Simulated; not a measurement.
# The cost of calculations on AgBr2

AgBr2 has 3 atoms, and is taken here as neutral and with spin multiplicity 2. A run at the CCSD(T)/def2-SVP level (95 basis functions) needed 39 s, on 4 threads of an Arm Neoverse V1, building on an earlier run. Every run below took under a minute.

Neighbour distances: Ag–Br 2.43 Å. Single points, run with an electronic-structure code. Settings: unrestricted; no search from other starts; core potential; started from an earlier run. Hardware for each run: 4 threads of an Arm Neoverse V1.

| Method | Basis | Energy (hartree) | Correlation energy (hartree) | Wall time | Notes |
| --- | --- | --- | --- | --- | --- |
| LDA | def2-TZVP (136 functions) | −5287.98858 | – | 4.9 s |  |
| PBE-D4 | def2-TZVP (136 functions) | −5294.60299 | – | 11 s |  |
| r²SCAN-D4 | def2-TZVP (136 functions) | −5295.37857 | – | 28 s |  |
| CAM-B3LYP-D4 | def2-TZVP (136 functions) | −5295.56120 | – | 27 s |  |
| LC-ωPBE | def2-TZVP (136 functions) | −5294.63833 | – | 22 s |  |
| r²SCANh-D4 | def2-TZVP (136 functions) | −5295.35631 | – | 36 s |  |
| MP2 | def2-TZVP (136 functions) | −5291.99688 | −1.01157 | 5.5 s | 18 frozen orbitals |
| CCSD(T) | def2-SVP (95 functions) | −5291.12963 | −0.80936 | 39 s | 18 frozen orbitals |

No ratio to PBE-D4/def2-TZVP is drawn for the higher levels, because of different settings or a start from an earlier run. The T1 diagnostic reaches 0.051, so coupled cluster is less dependable here than usual.

The CCSD(T)/def2-SVP run was launched with `dft run in.yaml --threads 4 --pin off --events-out ev --progress --plain --max-ram 3916MiB`.

Times are wall-clock times, each measured once on a host shared with other jobs, which makes it rough. The times of the program are those of a development build of December 2026. Results belong to these settings; their convergence is not shown here.
